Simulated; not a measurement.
# Timings for B3H4: HF and r²SCAN

B3H4 (SMILES B[B+]B) has 7 atoms, and is taken here with a charge of +1 and with spin multiplicity 1. A run at the r²SCAN-D4/def2-SVP level (62 basis functions) finished in 0.71 s, on 2 threads of an Arm Neoverse V1. Every run below took under ten seconds.

Neighbour distances: B–B 1.58 Å, B–H 1.17 Å. Single points, run with an electronic-structure code. Each one ran with 2 threads of an Arm Neoverse V1.
- r²SCAN-D4 (def2-SVP, 62 functions; no search from other starts): 0.71 s; energy −76.36421 hartree
- HF (STO-3G, 19 functions): 0.06 s; energy −75.07508 hartree

No cost ratio is given, since the runs differ in settings.

The r²SCAN-D4/def2-SVP run was launched with `dft run input.yaml --threads 2 --pin off --max-ram 4350MiB --events-out events.jsonl --progress --plain --runs-dir runs`.

Each time is the wall time of a single run on a shared host, where other jobs can slow it. The times of the program are those of a development build of December 2026. Unless noted, its times include a search for a lower state from other starts. The results hold for the settings shown, and need not be converged.
